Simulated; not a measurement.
# Timings for Si3O3: PBE, B3LYP and more

Si3O3 (SMILES O1[Si]O[Si+]O[Si]1) has 6 atoms, and is taken here with a charge of +1 and with spin multiplicity 2. A geometry optimisation at the B3LYP-D4/def2-TZVPP level (219 basis functions) needed 42 s, on 4 threads of an Intel Xeon Platinum 8488C (Sapphire Rapids). Every run below took under a minute.

Neighbour distances at the start: Si–O 1.65 to 1.78 Å. Geometry optimisations, computed with an electronic-structure code. Settings: unrestricted.

| Method | Basis | Energy (hartree) | Wall time | Hardware |
| --- | --- | --- | --- | --- |
| PBE-D4 | def2-SVP (96 functions) | −1092.90774 | 5.7 s | 4 threads, Intel Xeon Platinum 8488C (Sapphire Rapids) |
| r²SCAN-D4 | def2-TZVPP (219 functions) | −1093.97534 | 40 s | 4 threads, Intel Xeon Platinum 8488C (Sapphire Rapids) |
| HF | 6-31G* (102 functions) | −1091.24785 | 19 s | 4 threads, Intel Xeon Platinum 8488C (Sapphire Rapids) |
| B3LYP-D4 | def2-TZVPP (219 functions) | −1094.23382 | 42 s | 4 threads, Intel Xeon Platinum 8488C (Sapphire Rapids) |
| PBE0-D4 | def2-TZVPP (219 functions) | −1093.56102 | 31 s | 4 threads, AMD EPYC 9R14 (Zen 4) |

No ratio to PBE-D4/def2-SVP is drawn for r²SCAN-D4/def2-TZVPP, B3LYP-D4/def2-TZVPP or PBE0-D4/def2-TZVPP, since the runs differ in hardware or settings.

The B3LYP-D4/def2-TZVPP run was launched with `dft run input.yaml --threads 4 --pin off --max-ram 10240MiB --backend cpu --events-out ev --progress --plain --runs-dir out`.

Times are wall-clock times, each measured once on a shared host, where other jobs can slow it. The times of the program are those of a development build of December 2026. Unless noted, its times include a search for a lower state from other starts. The results hold for the settings shown, and need not be converged.
